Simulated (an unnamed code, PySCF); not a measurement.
# Timings for C2Cl2F2: LDA, CCSD(T) and more

C2Cl2F2 (SMILES FC(Cl)=C(F)Cl) has 6 atoms, and is taken here as neutral and with spin multiplicity 1. A run at the CCSD(T)/def2-TZVPP level (208 basis functions) took 30 s in the unnamed code, on 4 threads of an Arm Neoverse V2. Every run below took under five minutes.

Neighbour distances: C–Cl 1.69 Å, C–F 1.32 Å, C–C 1.33 Å. Single points, computed with the unnamed code. Hardware for each run: 4 threads of an Arm Neoverse V2.

| Method | Basis | Energy (hartree) | Correlation energy (hartree) | HOMO–LUMO gap (eV) | Wall time | Notes |
| --- | --- | --- | --- | --- | --- | --- |
| LDA | def2-TZVPP (208 functions) | −1191.49104 | – | 4.81 | 0.90 s |  |
| revPBE-D4 | def2-TZVPP (208 functions) | −1196.16139 | – | 4.90 | 1.5 s |  |
| B97M-V | def2-TZVPP (208 functions) | −1196.08536 | – | 5.49 | 6.5 s |  |
| r²SCAN-D4 | def2-TZVPP (208 functions) | −1196.21315 | – | 5.29 | 3.7 s | also forces |
| HSE06-D4 | def2-TZVPP (208 functions) | −1195.79350 | – | 6.33 | 2.4 s |  |
| PBE0-D4 | def2-TZVPP (208 functions) | −1195.82064 | – | 7.11 | 2.4 s |  |
| ωB97X-V | def2-TZVPP (208 functions) | −1196.16674 | – | 11.67 | 4.8 s |  |
| PBE-QIDH | def2-TZVPP (208 functions) | −1195.60509 | – | – | 3.8 s | 14 frozen orbitals |
| MP2 | def2-QZVPP (368 functions) | −1195.01294 | −1.28505 | – | 13 s | 14 frozen orbitals |
| RPA@PBE | def2-TZVPP (208 functions) | −1195.43018 | −1.81531 | – | 3.5 s | 14 frozen orbitals |
| CCSD(T) | def2-TZVPP (208 functions) | −1194.94986 | −1.25926 | – | 30 s | 14 frozen orbitals |

On like hardware and at like settings, PBE-QIDH/def2-TZVPP took about 2.5 times as long as revPBE-D4/def2-TZVPP, RPA@PBE/def2-TZVPP about 2.3 times and CCSD(T)/def2-TZVPP about 20 times. No ratio to revPBE-D4/def2-TZVPP is drawn for r²SCAN-D4/def2-TZVPP or MP2/def2-QZVPP, since the runs differ in settings.

Neighbour distances: C–Cl 1.69 Å, C–F 1.32 Å, C–C 1.33 Å. Single points, run with PySCF 2.14.0. Each one ran with 1 thread of an Intel Xeon at 2.7 GHz.

| Method | Basis | Energy (hartree) | Correlation energy (hartree) | HOMO–LUMO gap (eV) | Dipole (D) | Notes |
| --- | --- | --- | --- | --- | --- | --- |
| BP86 | def2-SVP (92 functions) | −1195.82918 | – | 4.97 | 0.75 | also forces |
| HF | def2-SVP (92 functions) | −1193.02762 | – | 14.18 | 1.26 | also forces |
| PBE0 | def2-SVP (92 functions) | −1195.16375 | – | 7.22 | 0.90 | also forces |
| MP2 | 6-311+G** (148 functions) | −1194.59641 | −0.95918 | – | – | 14 frozen orbitals; also forces |
| CCSD(T) | STO-3G (38 functions) | −1180.18004 | −0.20824 | – | – | 14 frozen orbitals |

The CCSD(T)/def2-TZVPP run was launched with `dft run in.yaml --threads 4 --pin off --events-out ev --progress --plain --max-ram 10444MiB`.

Times are wall-clock times, each measured once on a host shared with other jobs, which makes it rough. The times of the unnamed code are those of a development build of December 2026. Unless noted, its times include a search for a lower state from other starts. Results belong to these settings; their convergence is not shown here.
